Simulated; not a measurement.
# How long does CCSD(T) take for AlHSeF2?

AlHSeF2 has 5 atoms, and is taken here as neutral and with spin multiplicity 1. A run at the CCSD(T)/def2-TZVPP level (166 basis functions) took 61 s, on 4 threads of an AMD EPYC. Every run below took under five minutes.

Neighbour distances: Al–Se 2.29 Å, Al–F 1.64 Å, Se–H 1.47 Å. The geometry need not be a minimum. Single points, computed with an electronic-structure code. Each one ran with 4 threads of an AMD EPYC.

| Method | Basis | Energy (hartree) | Correlation energy (hartree) | HOMO–LUMO gap (eV) | Wall time | Notes |
| --- | --- | --- | --- | --- | --- | --- |
| BLYP-D4 | def2-TZVPP (166 functions) | −2844.60955 | – | – | 2.2 s |  |
| PBE-D4 | def2-TZVPP (166 functions) | −2843.88796 | – | – | 2.2 s |  |
| B97M-V | def2-TZVPP (166 functions) | −2844.00275 | – | – | 7.5 s |  |
| r²SCAN-D4 | def2-TZVPP (166 functions) | −2844.45771 | – | – | 4.4 s |  |
| B3LYP-D4 | def2-TZVPP (166 functions) | −2844.63800 | – | – | 3.6 s |  |
| PBE0-D4 | def2-TZVPP (166 functions) | −2843.98612 | – | 6.74 | 4.3 s |  |
| ωB97M-V | def2-TZVPP (166 functions) | −2844.37803 | – | – | 9.5 s |  |
| B2PLYP | def2-TZVPP (166 functions) | −2843.98077 | – | – | 6.5 s | 16 frozen orbitals |
| MP2 | def2-QZVPP (303 functions) | −2842.80103 | −1.20442 | – | 19 s | 16 frozen orbitals |
| RPA@PBE | def2-TZVPP (166 functions) | −2842.74439 | −1.26919 | – | 5.5 s | 16 frozen orbitals |
| CCSD(T) | def2-TZVPP (166 functions) | −2842.41128 | −0.87958 | – | 61 s | 16 frozen orbitals |

At the same numerical settings on the same kind of machine, B2PLYP/def2-TZVPP took about 2.9 times as long as PBE-D4/def2-TZVPP, RPA@PBE/def2-TZVPP about 2.5 times and CCSD(T)/def2-TZVPP about 28 times. No ratio to PBE-D4/def2-TZVPP is drawn for MP2/def2-QZVPP, since the runs differ in settings.

The CCSD(T)/def2-TZVPP run was launched with `dft run in.yaml --threads 4 --pin off --events-out ev --progress --plain --max-ram 9574MiB`.

Times are wall-clock times, each measured once on a shared host, where other jobs can slow it. The times of the program are those of a development build of December 2026. Unless noted, its times include a search for a lower state from other starts. The results hold for the settings shown, and need not be converged.
